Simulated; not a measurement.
# Timings for ZnI2: PBE, PBE0 and more

ZnI2 has 3 atoms, and is taken here as neutral and with spin multiplicity 3, which need not be its ground state. A run at the PBE0-D4/def2-TZVP level (148 basis functions) needed 33 s, on 4 threads of an Arm Neoverse V1. Every run below took under a minute.

Neighbour distances: Zn–I 2.41 Å. Single points, computed with an electronic-structure code. Settings: def2-TZVP (148 functions); unrestricted; no search from other starts; core potential. Hardware for each run: 4 threads of an Arm Neoverse V1.

| Method | Energy (hartree) | Wall time | Notes |
| --- | --- | --- | --- |
| PBE-D4 | −2374.49414 | 11 s | started from an earlier run |
| r²SCAN-D4 | −2374.99382 | 29 s | started from an earlier run |
| PBE0-D4 | −2374.54951 | 33 s |  |

No ratio to PBE-D4 is drawn for r²SCAN-D4 or PBE0-D4, because of different settings or a start from an earlier run.

The PBE0-D4 run was launched with `dft run in.yaml --threads 4 --pin off --events-out ev --progress --plain --max-ram 3916MiB`.

Times are wall-clock times, each measured once on a shared host, where other jobs can slow it. The program was a development build of December 2026, and later builds may differ in speed. Results belong to these settings; their convergence is not shown here.
